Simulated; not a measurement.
# How long does PBE0 take for CH4InO?

CH4InO (SMILES [H][O+]=[In-2][CH3]) has 7 atoms, and is taken here with a charge of −1 and with spin multiplicity 3, which need not be its ground state. A run at the PBE0/def2-TZVPD level (169 basis functions) needed 8.1 s, on 2 threads of an Arm Neoverse V2.

Neighbour distances: In–O 2.18 Å, In–C 2.36 Å, O–H 0.97 Å, C–H 1.11 Å. Single point, computed with an electronic-structure code. Settings: def2-TZVPD (169 functions); unrestricted; core potential. PBE0 took 8.1 s on 2 threads of an Arm Neoverse V2. Result: energy −305.76750 hartree.

Another geometry was used too. Neighbour distances: In–O 2.19 Å, In–C 2.48 Å, O–H 0.96 Å, C–H 1.11 Å. Single point, computed with an electronic-structure code. Settings: def2-SVPD (107 functions); unrestricted; no search from other starts; core potential. r²SCAN-D4 took 3.6 s on 2 threads of an Arm Neoverse V2. Result: energy −305.76763 hartree.

The PBE0/def2-TZVPD run was launched with `dft run input.yaml --threads 2 --pin off --max-ram 4350MiB --events-out events.jsonl --progress --plain --runs-dir runs`.

Times are wall-clock times, each measured once on a shared host, where other jobs can slow it. The times of the program are those of a development build of December 2026. Unless noted, its times include a search for a lower state from other starts. The results hold for the settings shown, and need not be converged.
